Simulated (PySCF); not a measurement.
# How long does CAM-B3LYP take for C2BiN2S2?

C2BiN2S2 has 7 atoms, and is taken here with a charge of +1 and with spin multiplicity 1. A run at the CAM-B3LYP level (118 basis functions) took 10 s in PySCF, on 2 threads of an Arm Neoverse V2, building on an earlier run.

Neighbour distances: Bi–N 2.22 Å, C–S 1.57 Å, C–N 1.22 Å. Single points with forces, run with PySCF 2.14.0. Settings: Bi def2-SVP with ECP60, N def2-SVP, C def2-SVP, S def2-SVP (118 functions); density fitting; started from an earlier run. Each one ran with 2 threads of an Arm Neoverse V2.

| Method | Energy (hartree) | HOMO–LUMO gap (eV) | Wall time |
| --- | --- | --- | --- |
| BLYP | −1196.00638 | 1.17 | 8.0 s |
| M06-L | −1196.17193 | 1.36 | 13 s |
| CAM-B3LYP | −1195.89618 | 3.88 | 10 s |
| ωB97X | −1195.96045 | 5.40 | 9.8 s |

No ratio to BLYP is drawn for M06-L, CAM-B3LYP or ωB97X, because of a start from an earlier run.

The CAM-B3LYP run was launched with `OMP_NUM_THREADS=2 python run.py`.

Times are wall-clock times, each measured once on a host shared with other jobs, which makes it rough. The results hold for the settings shown, and need not be converged.
